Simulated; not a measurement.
# The cost of calculations on CHGaP

CHGaP has 4 atoms, and is taken here as neutral and with spin multiplicity 6, which need not be its ground state. A run at the CCSDT(Q)/cc-pVDZ level (64 basis functions) needed 3.0 min, on 1 thread of an Intel Xeon at 2.5 GHz.

Neighbour distances: Ga–P 2.35 Å, Ga–C 1.92 Å, P–H 1.43 Å. Single points, run with an electronic-structure code. Settings: cc-pVDZ (64 functions). Hardware for each run: 1 thread of an Intel Xeon at 2.5 GHz.

| Method | Energy (hartree) | Correlation energy (hartree) | Dipole (D) | Wall time | Notes |
| --- | --- | --- | --- | --- | --- |
| PBE | −2304.07250 | – | – | 14 s | unrestricted |
| revPBE | −2304.36590 | – | – | 13 s | unrestricted |
| B97M-V | −2304.11715 | – | – | 37 s | unrestricted |
| r²SCAN | −2304.51968 | – | 0.64 | 34 s | unrestricted; also forces |
| HF | −2302.18751 | – | – | 26 s | unrestricted |
| B3LYP | −2304.63954 | – | – | 9.5 s | unrestricted |
| PBE0 | −2304.14621 | – | 0.80 | 12 s | unrestricted; also forces |
| ωB97M-V | −2304.42758 | – | 0.94 | 34 s | unrestricted; also forces |
| B2PLYP | −2303.98002 | – | – | 14 s | 20 frozen orbitals; unrestricted |
| MP2 | −2302.38006 | −0.20167 | – | 34 s | 20 frozen orbitals; restricted open-shell; also forces |
| RPA@PBE | −2302.55575 | −0.41882 | – | 21 s | 20 frozen orbitals; unrestricted |
| SC-NEVPT2(13,11) | −2302.37928 | – | – | 70 s | frozen core; restricted open-shell |
| BCCD(T) | −2302.43675 | −0.24924 | – | 7.0 s | 20 frozen orbitals; unrestricted; no search from other starts |
| CCSDT(Q) | −2302.43933 | −0.25181 | – | 3.0 min | 20 frozen orbitals; unrestricted |

No ratio to PBE is drawn for the higher levels, because of different settings or searches for a lower state. The T1 diagnostic reaches 0.057, so coupled cluster is less dependable here than usual.

The CCSDT(Q) run was launched with `dft run in.yaml --threads 1 --pin off --events-out ev --progress --plain --max-ram 2393MiB`.

Each time is the wall time of a single run on a host shared with other jobs, which makes it rough. The program was a development build of December 2026, and later builds may differ in speed. Unless noted, its times include a search for a lower state from other starts. Results belong to these settings; their convergence is not shown here.
